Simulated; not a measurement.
# GaSiNH6: results and run times by method

GaSiNH6 (SMILES N[SiH2][GaH2]) has 9 atoms, and is taken here as neutral and with spin multiplicity 1. A run at the CCSD(T)/def2-TZVPP level (205 basis functions) finished in 72 s, on 2 threads of an Arm Neoverse V2.

Neighbour distances include: Ga–Si 2.41 Å, Si–N 1.73 Å, Ga–H 1.57 to 1.58 Å, Si–H 1.49 to 1.50 Å. Single points, computed with an electronic-structure code. Hardware for each run: 2 threads of an Arm Neoverse V2.

| Method | Basis | Energy (hartree) | Correlation energy (hartree) | HOMO–LUMO gap (eV) | Dipole (D) | Wall time | Notes |
| --- | --- | --- | --- | --- | --- | --- | --- |
| LDA | def2-TZVPP (205 functions) | −2268.05355 | – | 2.96 | – | 1.2 s |  |
| revPBE-D4 | def2-TZVPP (205 functions) | −2272.54085 | – | 3.18 | – | 2.1 s |  |
| B97M-V | def2-TZVPP (205 functions) | −2272.29472 | – | 3.53 | – | 9.0 s |  |
| r²SCAN-D4 | def2-TZVPP (205 functions) | −2272.67322 | – | 3.62 | 1.43 | 4.7 s | also forces |
| HSE06-D4 | def2-TZVPP (205 functions) | −2272.29341 | – | 4.40 | – | 3.4 s |  |
| PBE0-D4 | def2-TZVPP (205 functions) | −2272.30450 | – | 5.16 | – | 3.0 s |  |
| r²SCANh-D4 | def2-TZVPP (205 functions) | −2272.65832 | – | 4.37 | – | 5.0 s |  |
| PBE-QIDH | def2-TZVPP (205 functions) | −2271.86942 | – | – | – | 5.5 s | 15 frozen orbitals |
| MP2 | def2-QZVPP (396 functions) | −2271.06675 | −0.84807 | – | – | 19 s | 15 frozen orbitals |
| RPA@PBE | def2-TZVPP (205 functions) | −2271.08824 | −0.97895 | – | – | 5.5 s | 15 frozen orbitals |
| CCSD(T) | def2-TZVPP (205 functions) | −2270.79745 | −0.63153 | – | – | 72 s | 15 frozen orbitals |

On like hardware and at like settings, PBE-QIDH/def2-TZVPP took about 4.4 times as long as LDA/def2-TZVPP, RPA@PBE/def2-TZVPP about 4.4 times and CCSD(T)/def2-TZVPP about 57 times. No ratio to LDA/def2-TZVPP is drawn for r²SCAN-D4/def2-TZVPP or MP2/def2-QZVPP, since the runs differ in settings.

The CCSD(T)/def2-TZVPP run was launched with `dft run in.yaml --threads 2 --pin off --events-out ev --progress --plain --max-ram 4352MiB`.

Each time is the wall time of a single run on a host shared with other jobs, which makes it rough. The program was a development build of December 2026, and later builds may differ in speed. Unless noted, its times include a search for a lower state from other starts. The results hold for the settings shown, and need not be converged.
